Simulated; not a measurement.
# C4H4O2S: results and run times by method

C4H4O2S (SMILES OC#CSC=CO) has 11 atoms, and is taken here as neutral and with spin multiplicity 1. A run at the CCSD(T)/def2-SVP level (122 basis functions) took 23 s, on 2 threads of an Arm Neoverse V1.

Neighbour distances include: C–S 1.70 to 1.79 Å, C–O 1.31 to 1.34 Å, C–C 1.23 to 1.36 Å, O–H 0.98 to 0.99 Å. Single points, computed with an electronic-structure code. Each one ran with 2 threads of an Arm Neoverse V1.

| Method | Basis | Energy (hartree) | Correlation energy (hartree) | Wall time | Notes |
| --- | --- | --- | --- | --- | --- |
| MP2 | def2-TZVPP (284 functions) | −702.33708 | −1.26822 | 9.9 s | 11 frozen orbitals |
| CCSD(T) | def2-SVP (122 functions) | −701.66217 | −1.09105 | 23 s | 11 frozen orbitals |

No ratio is drawn from the two times, since the runs differ in settings.

Another geometry was used too. Neighbour distances include: C–S 1.69 to 1.77 Å, C–O 1.30 to 1.37 Å, C–C 1.21 to 1.33 Å, O–H 0.96 to 0.97 Å. Single point, computed with an electronic-structure code. Settings: def2-SVP (122 functions); no search from other starts. r²SCAN-D4 took 2.2 s on 2 threads of an Arm Neoverse V2. Result: energy −702.79721 hartree, HOMO–LUMO gap 4.62 eV.

The CCSD(T)/def2-SVP run was launched with `dft run input.yaml --threads 2 --pin off --max-ram 5220MiB --events-out events.jsonl --progress --plain --runs-dir runs`.

Times are wall-clock times, each measured once on a host shared with other jobs, which makes it rough. The times of the program are those of a development build of December 2026. Unless noted, its times include a search for a lower state from other starts. Results belong to these settings; their convergence is not shown here.
